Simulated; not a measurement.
# Timings for GaBGeSiH4: HF and r²SCAN

GaBGeSiH4 (SMILES [BH]1[SiH]=[GeH][GaH]1) has 8 atoms, and is taken here as neutral and with spin multiplicity 1. A run at the r²SCAN-D4/def2-SVP level (116 basis functions) needed 1.3 s, on 2 threads of an Intel Xeon 6975P-C (Granite Rapids). Every run below took under ten seconds.

Neighbour distances include: Ga–Ge 2.56 Å, Ge–Si 2.42 Å, Ga–B 2.13 Å, B–Si 1.88 Å. Single points, computed with an electronic-structure code. Each run used 2 threads of an Intel Xeon 6975P-C (Granite Rapids).
- r²SCAN-D4 (def2-SVP, 116 functions; no search from other starts): 1.3 s; energy −4317.83519 hartree, HOMO–LUMO gap 1.77 eV
- HF (STO-3G, 54 functions): 0.64 s; energy −4264.74366 hartree

No ratio is drawn from the two times, since the runs differ in settings.

The r²SCAN-D4/def2-SVP run was launched with `dft run input.yaml --threads 2 --pin off --max-ram 4350MiB --events-out events.jsonl --progress --plain --runs-dir runs`.

Each time is the wall time of a single run on a shared host, where other jobs can slow it. The program was a development build of December 2026, and later builds may differ in speed. Unless noted, its times include a search for a lower state from other starts. The results hold for the settings shown, and need not be converged.
